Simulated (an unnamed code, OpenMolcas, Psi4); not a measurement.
# CH2NO: results and run times by method

CH2NO (SMILES [NH]C=O) has 5 atoms, and is taken here as neutral and with spin multiplicity 2.

Neighbour distances: C–O 1.24 Å, C–N 1.29 Å, N–H 1.01 Å, C–H 1.09 Å. Single points, run with the unnamed code. Settings: STO-3G (17 functions); unrestricted. Each run used 1 thread of an Arm Neoverse V2.

| Method | Energy (hartree) | Correlation energy (hartree) | Wall time | Notes |
| --- | --- | --- | --- | --- |
| PBE | −166.74373 | – | 1.4 s |  |
| revPBE | −166.90229 | – | 1.5 s |  |
| r²SCAN | −166.86408 | – | 3.9 s |  |
| HF | −166.07396 | – | 0.20 s |  |
| B3LYP | −166.90831 | – | 1.8 s |  |
| CAM-B3LYP | −166.82135 | – | 4.5 s |  |
| ωB97M-V | −166.90442 | – | 44 s |  |
| B2PLYP | −166.66728 | – | 2.2 s | 3 frozen orbitals |
| MP2 | −166.17341 | −0.09945 | 0.20 s | 3 frozen orbitals |
| RPA@PBE | −166.31462 | −0.33515 | 2.0 s | 3 frozen orbitals |
| CCSD(T) | −166.22285 | −0.14889 | 0.32 s | 3 frozen orbitals |
| CCSDT | −166.22348 | −0.14952 | 1.4 s | 3 frozen orbitals |
| CCSDT(Q) | −166.22379 | −0.14982 | 1.8 s | 3 frozen orbitals |
| CCSDTQ | −166.22384 | −0.14987 | 1.7 min | 3 frozen orbitals |
| full CI | −166.22385 | – | 95 s | 3 frozen orbitals |

No ratio to PBE is drawn for the higher levels, because of different settings or searches for a lower state. ⟨S²⟩ of the unrestricted determinant reaches 1.03, against 0.75 for a pure spin state. CCSDTQ lies 0.99 millihartree below CCSD(T).

The geometry is the same as above. Single points, run with OpenMolcas 26.06. Hardware for each run: 1 thread of an Arm Neoverse V2.

| Method | Basis | Energy (hartree) | Dipole (D) | Notes |
| --- | --- | --- | --- | --- |
| PBE | pcseg-1 (52 functions) | −168.99252 | 0.78 | unrestricted; also forces |
| HF | def2-SVP (52 functions) | −168.11343 | 1.37 | unrestricted; also forces |
| PBE0 | def2-SVP (52 functions) | −168.88131 | 0.77 | unrestricted; also forces |
| CCSD | cc-pVDZ (52 functions) | −168.75085 | – | 3 frozen orbitals; restricted open-shell |

The geometry is the same as above. Single points, computed with Psi4 1.11. Settings: unrestricted.

| Method | Basis | Energy (hartree) | Correlation energy (hartree) | Dipole (D) | Hardware | Notes |
| --- | --- | --- | --- | --- | --- | --- |
| PBE | pcseg-1 (52 functions) | −168.99252 | – | 0.78 | 1 thread, AMD EPYC 7B13 (Zen 3) | also forces |
| PBE0-1/3 | pcSseg-2 (136 functions) | −169.07598 | – | 0.78 | 1 thread, AMD EPYC 7B13 (Zen 3) | density fitting; also forces |
| B2PLYP | aug-cc-pVDZ (87 functions) | −169.07301 | – | – | 1 thread, AMD EPYC 7R43 (Zen 3) | 3 frozen orbitals; density fitting for correlation |
| MP2 | heavy-aug-cc-pVDZ (79 functions) | −168.86156 | −0.49732 | – | 1 thread, AMD EPYC 7B13 (Zen 3) | 3 frozen orbitals; DKH2; fitted SCF |

No ratio to PBE/pcseg-1 is drawn for PBE0-1/3/pcSseg-2, B2PLYP/aug-cc-pVDZ or MP2/heavy-aug-cc-pVDZ, since the runs differ in hardware or settings.

Neighbour distances at the start: C–O 1.21 Å, C–N 1.27 Å, N–H 1.01 Å, C–H 1.15 Å. Geometry optimisations, run with the unnamed code. Settings: unrestricted.

| Method | Basis | Energy (hartree) | Dipole (D) | Wall time | Hardware |
| --- | --- | --- | --- | --- | --- |
| r²SCAN-D4 | 6-31G* (49 functions) | −169.10634 | 3.07 | 14 s | 1 thread, Intel Xeon Platinum 8488C (Sapphire Rapids) |
| BHLYP-D4 | def2-SVP (52 functions) | −168.98853 | 0.59 | 70 s | 1 thread, Arm Neoverse V2 |

No ratio is drawn from the two times, since the runs differ in hardware and settings.

The MP2/heavy-aug-cc-pVDZ run was launched with `psi4 --qcschema input.json -n 1 --memory 1600MB`.

Times are wall-clock times, each measured once on a shared host, where other jobs can slow it. The unnamed code was a development build of December 2026, and later builds may differ in speed. Unless noted, its times include a search for a lower state from other starts. The results hold for the settings shown, and need not be converged.
